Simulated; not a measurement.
# AlGeSiH6 at 2 levels of theory: results, times and hardware

AlGeSiH6 has 9 atoms, and is taken here with a charge of +1 and with spin multiplicity 1. A run at the r²SCAN-D4/def2-SVP level (98 basis functions) needed 0.88 s, on 2 threads of an Intel Xeon 6975P-C (Granite Rapids). Every run below took under ten seconds.

Neighbour distances include: Al–Ge 2.67 Å, Al–Si 2.40 Å, Ge–H 1.82 Å, Si–H 1.52 Å. No bond of normal length joins AlGeSiH4, H and H, which come within 0.84 Å. Single points, run with an electronic-structure code. Hardware for each run: 2 threads of an Intel Xeon 6975P-C (Granite Rapids).

| Method | Basis | Energy (hartree) | HOMO–LUMO gap (eV) | Wall time | Notes |
| --- | --- | --- | --- | --- | --- |
| r²SCAN-D4 | def2-SVP (98 functions) | −2611.64147 | 1.34 | 0.88 s | no search from other starts |
| HF | STO-3G (42 functions) | −2579.49208 | – | 0.16 s |  |

No ratio is drawn from the two times, since the runs differ in settings.

The r²SCAN-D4/def2-SVP run was launched with `dft run input.yaml --threads 2 --pin off --max-ram 4350MiB --events-out events.jsonl --progress --plain --runs-dir runs`.

Each time is the wall time of a single run on a host shared with other jobs, which makes it rough. The program was a development build of December 2026, and later builds may differ in speed. Unless noted, its times include a search for a lower state from other starts. The results hold for the settings shown, and need not be converged.
